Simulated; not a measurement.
# CH4NSe: results and run times by method

CH4NSe (SMILES CN[Se-]) has 7 atoms, and is taken here with a charge of −1 and with spin multiplicity 1. A run at the CCSD(T)/def2-SVPD level (113 basis functions) took 12 s, on 2 threads of an Arm Neoverse V1. Every run below took under a minute.

Neighbour distances: N–Se 1.95 Å, C–N 1.45 Å, N–H 1.02 Å, C–H 1.10 to 1.12 Å. Single points, run with an electronic-structure code. Hardware for each run: 2 threads of an Arm Neoverse V1.

| Method | Basis | Energy (hartree) | Correlation energy (hartree) | HOMO–LUMO gap (eV) | Wall time | Notes |
| --- | --- | --- | --- | --- | --- | --- |
| PBE0 | def2-TZVPD (167 functions) | −2496.47207 | – | 3.54 | 3.6 s | also forces |
| MP2 | def2-TZVPPD (199 functions) | −2495.19684 | −0.67942 | – | 4.8 s | 11 frozen orbitals |
| CCSD(T) | def2-SVPD (113 functions) | −2494.75107 | −0.63237 | – | 12 s | 11 frozen orbitals |

No ratio to PBE0/def2-TZVPD is drawn for MP2/def2-TZVPPD or CCSD(T)/def2-SVPD, since the runs differ in settings. The highest filled level lies above zero in at least one run, where the extra charge is then held only by the finite basis.

Another geometry was used too. Neighbour distances: N–Se 1.94 Å, C–N 1.44 Å, N–H 1.02 Å, C–H 1.09 to 1.10 Å. Single point, run with an electronic-structure code. Settings: def2-SVPD (113 functions); no search from other starts. r²SCAN-D4 took 1.9 s on 2 threads of an Arm Neoverse V1. Result: energy −2496.41260 hartree.

The CCSD(T)/def2-SVPD run was launched with `dft run input.yaml --threads 2 --pin off --max-ram 4350MiB --events-out events.jsonl --progress --plain --runs-dir runs`.

Times are wall-clock times, each measured once on a host shared with other jobs, which makes it rough. The program was a development build of December 2026, and later builds may differ in speed. Unless noted, its times include a search for a lower state from other starts. The results hold for the settings shown, and need not be converged.
